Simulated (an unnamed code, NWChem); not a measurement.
The cost of calculations on C3H7FSn

C3H7FSn has 12 atoms, and is taken here as neutral and with spin multiplicity 1. A run at the CCSD(T)/def2-TZVPP level (272 basis functions) needed 6.1 min in the unnamed code, on 4 threads of an Arm Neoverse V2.

Neighbour distances include: Sn–F 1.93 Å, Sn–C 2.16 to 2.62 Å, C–C 1.55 Å, Sn–H 1.71 Å. Single points, run with the unnamed code. Settings: core potential. Each one ran with 4 threads of an Arm Neoverse V2.

Method     Basis                       Energy (hartree)  Correlation energy (hartree)  HOMO–LUMO gap (eV)  Dipole (D)  Wall time  Notes
PBE-D4     def2-TZVPP (272 functions)  −432.50530        –                             5.21                2.87        3.0 s      also forces
r²SCAN-D4  def2-TZVPP (272 functions)  −432.72891        –                             5.78                2.96        6.0 s      also forces
PBE0-D4    def2-TZVPP (272 functions)  −432.53233        –                             7.26                –           3.9 s
ωB97M-V    def2-TZVPP (272 functions)  −432.61979        –                             10.97               2.94        14 s       also forces
ωB97X-V    def2-TZVPP (272 functions)  −432.67766        –                             11.44               –           9.0 s
B2PLYP     def2-TZVPP (272 functions)  −432.38384        –                             –                   –           7.0 s      8 frozen orbitals
MP2        def2-QZVPP (520 functions)  −431.92608        −1.37024                      –                   –           26 s       8 frozen orbitals
CCSD(T)    def2-TZVPP (272 functions)  −431.70874        −1.16560                      –                   –           6.1 min    8 frozen orbitals

On like hardware and at like settings, r²SCAN-D4/def2-TZVPP took about 2.0 times as long as PBE-D4/def2-TZVPP, and ωB97M-V/def2-TZVPP about 4.6 times. No ratio to PBE-D4/def2-TZVPP is drawn for the other higher levels, since the runs differ in settings.

Neighbour distances include: Sn–F 1.93 Å, Sn–C 2.16 to 2.62 Å, C–C 1.55 Å, Sn–H 1.71 Å. Single points with forces, computed with NWChem 7.3.0. Settings: def2-SVP (117 functions); core potential.

Method  Energy (hartree)  Correlation energy (hartree)  HOMO–LUMO gap (eV)  Dipole (D)  Notes
PBE0    −432.25423        –                             7.54                2.86
MP2     −430.99616        −0.72490                      –                   –           8 frozen orbitals

The CCSD(T)/def2-TZVPP run was launched with:
    dft run in.yaml --threads 4 --pin off --events-out ev --progress --plain --max-ram 10444MiB

Times are wall-clock times, each measured once on a shared host, where other jobs can slow it. The unnamed code was a development build of December 2026, and later builds may differ in speed. Unless noted, its times include a search for a lower state from other starts. The results hold for the settings shown, and need not be converged.
